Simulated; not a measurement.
What r²SCANh and r²SCAN0 cost for Si3H6O

Si3H6O has 10 atoms, and is taken here with a charge of +1 and with spin multiplicity 2. A run at the r²SCAN0/cc-pVDZ level (98 basis functions) finished in 28 s, on 2 threads of an Arm Neoverse V1. Every run below took under a minute.

Neighbour distances: Si–Si 2.31 to 2.36 Å, Si–O 1.65 Å, Si–H 1.48 to 1.49 Å, O–H 0.96 Å. Single points with forces, computed with an electronic-structure code. Settings: unrestricted. Each run used 2 threads of an Arm Neoverse V1.

Method   Basis                   Energy (hartree)  Wall time  Notes
r²SCAN0  cc-pVDZ (98 functions)  −946.83781        28 s
r²SCANh  STO-3G (38 functions)   −935.83544        5.5 s      density fitting

No ratio is drawn from the two times, since the runs differ in settings.

The r²SCAN0/cc-pVDZ run was launched with:
    dft run in.yaml --threads 2 --pin off --events-out ev --progress --plain --max-ram 4352MiB

Each time is the wall time of a single run on a host shared with other jobs, which makes it rough. The times of the program are those of a development build of December 2026. Unless noted, its times include a search for a lower state from other starts. The results hold for the settings shown, and need not be converged.
